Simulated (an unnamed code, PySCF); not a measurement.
# The cost of calculations on CH12GeSi3

CH12GeSi3 (SMILES [SiH3]C[SiH]([SiH3])[GeH3]) has 17 atoms, and is taken here as neutral and with spin multiplicity 1. A run at the CCSD(T)/def2-SVP level (160 basis functions) finished in 26 s in the unnamed code, on 4 threads of an Arm Neoverse V2.

Neighbour distances include: Ge–Si 2.40 Å, Si–Si 2.35 Å, Si–C 1.89 to 1.91 Å, Ge–H 1.55 Å. Single points, computed with the unnamed code. Each run used 4 threads of an Arm Neoverse V2.

| Method | Basis | Energy (hartree) | Correlation energy (hartree) | Wall time | Notes |
| --- | --- | --- | --- | --- | --- |
| MP2 | def2-TZVPP (373 functions) | −2987.89349 | −0.82753 | 9.6 s | 25 frozen orbitals |
| CCSD(T) | def2-SVP (160 functions) | −2987.24918 | −0.79797 | 26 s | 25 frozen orbitals |

No ratio is drawn from the two times, since the runs differ in settings.

Another geometry was used too. Neighbour distances include: Ge–Si 2.39 Å, Si–Si 2.35 Å, Si–C 1.88 to 1.89 Å, Ge–H 1.54 Å. TDDFT calculation with polarisability, computed with PySCF 2.14.0 (with in-house routines). Settings: def2-SVPD (226 functions); density fitting; continuum solvent, acetone; B3LYP (6 singlets). Result: lowest singlet excitation 6.22 eV, HOMO–LUMO gap 7.08 eV.

Another geometry was used too. Neighbour distances include: Ge–Si 2.35 Å, Si–Si 2.33 Å, Si–C 1.90 to 1.91 Å, Ge–H 1.50 Å. Single point, run with the unnamed code. Settings: def2-SVP (160 functions); no search from other starts. r²SCAN-D4 took 2.1 s on 4 threads of an Arm Neoverse V2. Result: energy −2990.12031 hartree.

The CCSD(T)/def2-SVP run was launched with `dft run input.yaml --threads 4 --pin off --max-ram 7830MiB --events-out events.jsonl --progress --plain --runs-dir runs`.

Times are wall-clock times, each measured once on a shared host, where other jobs can slow it. The times of the unnamed code are those of a development build of December 2026. Unless noted, its times include a search for a lower state from other starts. The results hold for the settings shown, and need not be converged.
